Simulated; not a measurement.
# What HF and r²SCAN cost for CHAlNNa

CHAlNNa has 5 atoms, and is taken here as neutral and with spin multiplicity 1. A run at the r²SCAN-D4/def2-SVP level (66 basis functions) finished in 3.3 s, on 1 thread of an Intel Xeon at 2.5 GHz (Skylake/Cascade Lake). Every run below took under ten seconds.

Neighbour distances include: Na–Al 2.70 Å, Al–N 1.85 Å, Al–C 2.05 Å, Na–C 2.74 Å. Single points, computed with an electronic-structure code. Each one ran with 1 thread of an Intel Xeon at 2.5 GHz (Skylake/Cascade Lake).
- r²SCAN-D4 (def2-SVP, 66 functions; no search from other starts): 3.3 s; energy −497.81131 hartree
- HF (STO-3G, 29 functions): 0.47 s; energy −490.45115 hartree

No ratio is drawn from the two times, since the runs differ in settings.

The r²SCAN-D4/def2-SVP run was launched with `dft run input.yaml --threads 1 --pin off --max-ram 2610MiB --events-out events.jsonl --progress --plain --runs-dir runs`.

Times are wall-clock times, each measured once on a shared host, where other jobs can slow it. The times of the program are those of a development build of December 2026. Unless noted, its times include a search for a lower state from other starts. Results belong to these settings; their convergence is not shown here.
